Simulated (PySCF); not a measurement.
# The cost of calculations on C5H9O

C5H9O (SMILES C[O+](C)C1C=C1) has 15 atoms, and is taken here with a charge of +1 and with spin multiplicity 1. A run at the B3LYP-D3(BJ)/def2-TZVP level (240 basis functions) took 14 s in PySCF, on 1 thread of an Arm Neoverse V2. Every run below took under a minute.

Neighbour distances: C–O 1.44 to 1.57 Å, C–C 1.31 to 1.44 Å, C–H 1.09 to 1.10 Å. Single points, computed with PySCF 2.14.0 (with in-house routines). Settings: density fitting. Each run used 1 thread of an Arm Neoverse V2.

| Method | Basis | Energy (hartree) | HOMO–LUMO gap (eV) | Wall time | Notes |
| --- | --- | --- | --- | --- | --- |
| B3LYP-D3(BJ) | def2-TZVP (240 functions) | −270.99762 | 7.70 | 14 s | continuum solvent, water |
| TPSSh-D3(BJ) | 6-311++G(2d,2p) (252 functions) | −270.90273 | 7.03 | 41 s |  |
| ωB97X-D3(BJ) | ma-def2-TZVP (264 functions) | −271.08391 | 12.73 | 21 s | continuum solvent, dichloromethane |

No ratio to B3LYP-D3(BJ)/def2-TZVP is drawn for TPSSh-D3(BJ)/6-311++G(2d,2p) or ωB97X-D3(BJ)/ma-def2-TZVP, since the runs differ in settings.

Times are wall-clock times, each measured once on a host shared with other jobs, which makes it rough. Results belong to these settings; their convergence is not shown here.
